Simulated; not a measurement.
# The cost of calculations on C4H6Zn

C4H6Zn has 11 atoms, and is taken here as neutral and with spin multiplicity 1. A run at the r²SCAN-D4/def2-SVP level (117 basis functions) took 6.9 s, on 2 threads of an AMD EPYC (Zen 3).

Neighbour distances: Zn–C 2.04 to 2.32 Å, C–C 1.33 to 1.50 Å, C–H 1.09 Å. Single points, run with an electronic-structure code. Each one ran with 2 threads of an AMD EPYC (Zen 3).

| Method | Basis | Energy (hartree) | Wall time | Notes |
| --- | --- | --- | --- | --- |
| r²SCAN-D4 | def2-SVP (117 functions) | −1934.84520 | 6.9 s | no search from other starts |
| HF | STO-3G (44 functions) | −1910.34110 | 16 s |  |

No ratio is drawn from the two times, since the runs differ in settings. A busy host probably lengthened the run of HF/STO-3G.

The r²SCAN-D4/def2-SVP run was launched with `dft run input.yaml --threads 2 --pin off --max-ram 4350MiB --events-out events.jsonl --progress --plain --runs-dir runs`.

Each time is the wall time of a single run on a host shared with other jobs, which makes it rough. The program was a development build of December 2026, and later builds may differ in speed. Unless noted, its times include a search for a lower state from other starts. The results hold for the settings shown, and need not be converged.
